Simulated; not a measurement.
# The cost of calculations on Ge23H30

Ge23H30 has 53 atoms, and is taken here as neutral and with spin multiplicity 1. A run at the RPA@PBE/def2-SVP level (886 basis functions) finished in 21 s, on one NVIDIA H100 GPU and 11 threads of an AMD EPYC 7R13 (Zen 3), building on an earlier run. Every run below took under a minute.

Neighbour distances: Ge–Ge 2.44 to 2.47 Å, Ge–H 1.56 Å. Single points, run with an electronic-structure code. Settings: def2-SVP (886 functions); no search from other starts; started from an earlier run. Each run used one NVIDIA H100 GPU and 11 threads of an AMD EPYC 7R13 (Zen 3).
- PBE-D4 (density fitting): 4.6 s; energy −47776.52327 hartree, HOMO–LUMO gap 3.78 eV
- r²SCAN-D4 (density fitting): 5.5 s; energy −47783.65493 hartree, HOMO–LUMO gap 4.14 eV
- PBE0-D4 (density fitting; also forces): 15 s; energy −47777.81767 hartree, HOMO–LUMO gap 5.35 eV, dipole 0.03 D
- MP2 (207 frozen orbitals): 19 s; energy −47750.62083 hartree, correlation energy −5.32297 hartree
- RPA@PBE (207 frozen orbitals): 21 s; energy −47752.65164 hartree, correlation energy −7.83830 hartree

No ratio to PBE-D4 is drawn for the higher levels, because of different settings or a start from an earlier run.

The RPA@PBE run was launched with `dft run in.yaml --threads 11 --pin off --events-out ev --progress --plain --max-ram 120832MiB --backend cuda --devices 0, --max-vram 75GiB`.

Times are wall-clock times, each measured once on a shared host, where other jobs can slow it. The times of the program are those of a development build of December 2026. The results hold for the settings shown, and need not be converged.
